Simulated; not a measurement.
How long does CCSDT(Q) take for MoO2?

MoO2 has 3 atoms, and is taken here as neutral and with spin multiplicity 1. A run at the CCSDT(Q)/def2-SVP level (59 basis functions) needed 90 s, on 1 thread of an Arm Neoverse V2. Every run below took under five minutes.

Neighbour distances: Mo–O 1.65 to 1.66 Å. The geometry need not be a minimum. Single points, run with an electronic-structure code. Settings: def2-SVP (59 functions); core potential. Each run used 1 thread of an Arm Neoverse V2.

Method    Energy (hartree)  Correlation energy (hartree)  Dipole (D)  Wall time  Notes
PBE       −218.41936        –                             –           16 s       unrestricted
B97M-V    −218.46523        –                             –           71 s       unrestricted
r²SCAN    −218.49163        –                             3.76        50 s       unrestricted; also forces
HF        −217.05386        –                             –           4.2 s      unrestricted
B3LYP     −218.53626        –                             –           9.0 s      unrestricted
HSE06     −218.33281        –                             –           17 s       unrestricted
ωB97M-V   −218.36771        –                             4.26        39 s       unrestricted; also forces
B2PLYP    −218.21757        –                             –           15 s       6 frozen orbitals; unrestricted
MP2       −217.65613        −0.63730                      –           0.48 s     6 frozen orbitals; unrestricted; no search from other starts
RPA@PBE   −217.84197        −0.84900                      –           20 s       6 frozen orbitals; unrestricted
CCSD(T)   −217.81733        −0.79849                      –           6.0 s      no frozen orbitals
CCSDT(Q)  −217.65534        −0.63650                      –           90 s       6 frozen orbitals

On like hardware and at like settings, CCSDT(Q) took about 15 times as long as CCSD(T). ⟨S²⟩ of the unrestricted determinant reaches 1.01, against 0.00 for a pure spin state. The T1 diagnostic reaches 0.088, so coupled cluster is less dependable here than usual.

The CCSDT(Q) run was launched with:
    dft run in.yaml --threads 1 --pin off --events-out ev --progress --plain --max-ram 2393MiB

Each time is the wall time of a single run on a shared host, where other jobs can slow it. The times of the program are those of a development build of December 2026. Unless noted, its times include a search for a lower state from other starts. Results belong to these settings; their convergence is not shown here.
